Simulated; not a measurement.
# The cost of calculations on C5H12B2

C5H12B2 (SMILES BCBCCC=C) has 19 atoms, and is taken here as neutral and with spin multiplicity 1. A run at the r²SCAN-D4/def2-SVP level (158 basis functions) finished in 1.9 s, on 4 threads of an Arm Neoverse V1.

Neighbour distances: C–C 1.32 to 1.54 Å, B–C 1.57 to 1.58 Å, C–H 1.08 to 1.10 Å, B–H 1.17 Å. Single points, computed with an electronic-structure code. Each one ran with 4 threads of an Arm Neoverse V1.

| Method | Basis | Energy (hartree) | Wall time | Notes |
| --- | --- | --- | --- | --- |
| r²SCAN-D4 | def2-SVP (158 functions) | −247.05197 | 1.9 s | no search from other starts |
| HF | STO-3G (47 functions) | −242.71911 | 0.20 s |  |

No cost ratio is given, since the runs differ in settings.

The r²SCAN-D4/def2-SVP run was launched with `dft run input.yaml --threads 4 --pin off --max-ram 7830MiB --events-out events.jsonl --progress --plain --runs-dir runs`.

Each time is the wall time of a single run on a shared host, where other jobs can slow it. The program was a development build of December 2026, and later builds may differ in speed. Unless noted, its times include a search for a lower state from other starts. The results hold for the settings shown, and need not be converged.
